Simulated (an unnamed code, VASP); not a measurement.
# What PBE and HSE06 cost for CsGeF3

The system is a crystal of composition CsGeF3. A run at the HSE06 level (5 atoms, 4×4×4 k mesh) finished in 28 s in the unnamed code, on 4 threads of an Arm Neoverse N1.

Cell: 5 atoms, space group Pm-3m, edges of 4.497 Å, angles of 90°, 18.18 Å³ per atom. Single points with forces and stress, computed with the unnamed code. Settings: no spin polarisation.

| Method | Basis | k mesh | Gap (eV) | Pressure (GPa) | Wall time | Hardware | Notes |
| --- | --- | --- | --- | --- | --- | --- | --- |
| PBE | PAW, 420 eV | 4×4×4 | 1.85 | 2.5 | 1.1 s | 4 threads, Arm Neoverse N1 |  |
| r²SCAN | PAW, 500 eV | 6×6×6 | 2.11 | 0.0 | 5.4 s | 2 threads, Arm Neoverse V1 | also bands on a path |
| HSE06 | PAW, 420 eV | 4×4×4 | 2.79 | 1.2 | 28 s | 4 threads, Arm Neoverse N1 |  |

With matching settings and hardware, HSE06 took about 26 times as long as PBE. No ratio to PBE is drawn for r²SCAN, since the runs differ in hardware and settings. From PBE to HSE06 the gap goes from 1.85 to 2.79 eV.

The cell is the same as above. Single points, computed with VASP 6.6.1. Settings: plane waves to 520 eV with PAW (Cs_sv, F, Ge_d); no spin polarisation.

| Method | k mesh | Gap (eV) | Pressure (GPa) | Hardware | Notes |
| --- | --- | --- | --- | --- | --- |
| PBE | 4×4×4 | 1.84 | 2.4 | 1 MPI rank, Intel Xeon Platinum 8259CL (Cascade Lake) |  |
| r²SCAN | 6×6×6 | 2.10 | −0.1 | 1 MPI rank, Intel Xeon 6975P-C (Granite Rapids) |  |
| HSE06 | 4×4×4 | 2.77 | 1.2 | 4 MPI ranks, Intel Xeon Platinum 8559C (Emerald Rapids) | PRECFOCK = Fast |

The gap is 0.93 eV wider with HSE06 than with PBE.

Starting cell: 5 atoms, space group Pm-3m, edges of 4.474 Å, angles of 90°, 17.91 Å³ per atom. Relaxation of cell and atoms, run with the unnamed code. Settings: plane waves to 500 eV with PAW; a 6×6×6 k mesh; no spin polarisation. r²SCAN+rVV10 took 11 s on 2 threads of an AMD EPYC 7R13 (Zen 3). Result: relaxed volume 17.87 Å³/atom, gap 1.98 eV.

The HSE06 (unnamed code) run was launched with `dft run input.yaml --threads 4 --pin off --max-ram 4608MiB --backend cpu --events-out ev --progress --plain --runs-dir out`.

Times are wall-clock times, each measured once on a host shared with other jobs, which makes it rough. The unnamed code was a development build of December 2026, and later builds may differ in speed. Gaps are read on the k mesh, which can miss the band edges. The results hold for the settings shown, and need not be converged.
